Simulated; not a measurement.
# C4H4ClNS at 2 levels of theory: results, times and hardware

C4H4ClNS (SMILES Cc1cc(Cl)sn1) has 11 atoms, and is taken here as neutral and with spin multiplicity 1. A run at the r²SCAN-D4/def2-SVP level (126 basis functions) finished in 2.3 s, on 2 threads of an Intel Xeon at 2.7 GHz. Every run below took under ten seconds.

Neighbour distances include: C–Cl 1.70 Å, N–S 1.63 Å, C–S 1.73 Å, C–N 1.31 Å. Single points, run with an electronic-structure code. Hardware for each run: 2 threads of an Intel Xeon at 2.7 GHz.

| Method | Basis | Energy (hartree) | Wall time | Notes |
| --- | --- | --- | --- | --- |
| r²SCAN-D4 | def2-SVP (126 functions) | −1067.36287 | 2.3 s | no search from other starts |
| HF | STO-3G (47 functions) | −1053.41715 | 0.36 s |  |

No cost ratio is given, since the runs differ in settings.

The r²SCAN-D4/def2-SVP run was launched with `dft run input.yaml --threads 2 --pin off --max-ram 4350MiB --events-out events.jsonl --progress --plain --runs-dir runs`.

Times are wall-clock times, each measured once on a host shared with other jobs, which makes it rough. The program was a development build of December 2026, and later builds may differ in speed. Unless noted, its times include a search for a lower state from other starts. Results belong to these settings; their convergence is not shown here.
